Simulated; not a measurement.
# Timings for CrC64: r²SCAN and HSE06

The system is a supercell of composition CrC64. A run at the HSE06 level (65 atoms, 1×1×1 shifted k mesh) finished in 52 s, on 7 threads of an Arm Neoverse V2. Every run below took under a minute.

Cell: 65 atoms, edges of 7.108 Å, angles of 90°, 5.52 Å³ per atom. Single points with forces, populations and analysis of states, computed with an electronic-structure code. Settings: a 1×1×1 shifted k mesh; no spin polarisation; symmetry off. Hardware for each run: 7 threads of an Arm Neoverse V2.

| Method | Basis | Gap (eV) | Largest force (eV/Å) | Wall time |
| --- | --- | --- | --- | --- |
| r²SCAN | PAW, 500 eV | 2.34 | 0.261 | 12 s |
| HSE06 | PAW, 420 eV | – | 0.600 | 52 s |

No cost ratio is given, since the runs differ in settings. At one k point in this cell, the results of HSE06 may be off.

The HSE06 run was launched with `dft run in.yaml --threads 7 --pin off --max-ram 13300MiB --runs-dir r --events-out ev --progress --plain`.

Times are wall-clock times, each measured once on a shared host, where other jobs can slow it. The times of the program are those of a development build of December 2026. Gaps lie between the cell's highest filled and lowest empty level on the k mesh. The 1×1×1 mesh is coarse, and a denser one would cost more. Results belong to these settings; their convergence is not shown here.
